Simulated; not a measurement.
# How long does r²SCAN take for Si2H2OCl?

Si2H2OCl (SMILES O[Si](=[SiH])Cl) has 6 atoms, and is taken here as neutral and with spin multiplicity 2. A run at the r²SCAN-D4/def2-SVP level (78 basis functions) needed 6.6 s, on 1 thread of an Intel Xeon at 2.5 GHz (Skylake/Cascade Lake). Every run below took under ten seconds.

Neighbour distances include: Si–Cl 2.11 Å, Si–Si 2.21 Å, Si–O 1.63 Å, Si–H 1.51 Å. Single points, computed with an electronic-structure code. Settings: unrestricted. Each one ran with 1 thread of an Intel Xeon at 2.5 GHz (Skylake/Cascade Lake).

| Method | Basis | Energy (hartree) | Wall time | Notes |
| --- | --- | --- | --- | --- |
| r²SCAN-D4 | def2-SVP (78 functions) | −1115.11233 | 6.6 s | no search from other starts |
| HF | STO-3G (34 functions) | −1100.73598 | 2.3 s |  |

No ratio is drawn from the two times, since the runs differ in settings.

The r²SCAN-D4/def2-SVP run was launched with `dft run input.yaml --threads 1 --pin off --max-ram 2610MiB --events-out events.jsonl --progress --plain --runs-dir runs`.

Times are wall-clock times, each measured once on a host shared with other jobs, which makes it rough. The program was a development build of December 2026, and later builds may differ in speed. Unless noted, its times include a search for a lower state from other starts. Results belong to these settings; their convergence is not shown here.
